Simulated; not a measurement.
# What HF and r²SCAN cost for C4H9GeNSi

C4H9GeNSi (SMILES C#CC=C[N]([SiH3])[GeH3]) has 16 atoms, and is taken here as neutral and with spin multiplicity 1. A run at the r²SCAN-D4/def2-SVP level (165 basis functions) finished in 2.5 s, on 4 threads of an Arm Neoverse V2.

Neighbour distances include: Ge–N 1.85 Å, Si–N 1.75 Å, C–N 1.38 Å, C–C 1.21 to 1.41 Å. Single points, computed with an electronic-structure code. Hardware for each run: 4 threads of an Arm Neoverse V2.
- r²SCAN-D4 (def2-SVP, 165 functions; no search from other starts): 2.5 s; energy −2578.33811 hartree
- HF (STO-3G, 61 functions): 0.30 s; energy −2545.87944 hartree

No ratio is drawn from the two times, since the runs differ in settings.

The r²SCAN-D4/def2-SVP run was launched with `dft run input.yaml --threads 4 --pin off --max-ram 7830MiB --events-out events.jsonl --progress --plain --runs-dir runs`.

Times are wall-clock times, each measured once on a shared host, where other jobs can slow it. The program was a development build of December 2026, and later builds may differ in speed. Unless noted, its times include a search for a lower state from other starts. The results hold for the settings shown, and need not be converged.
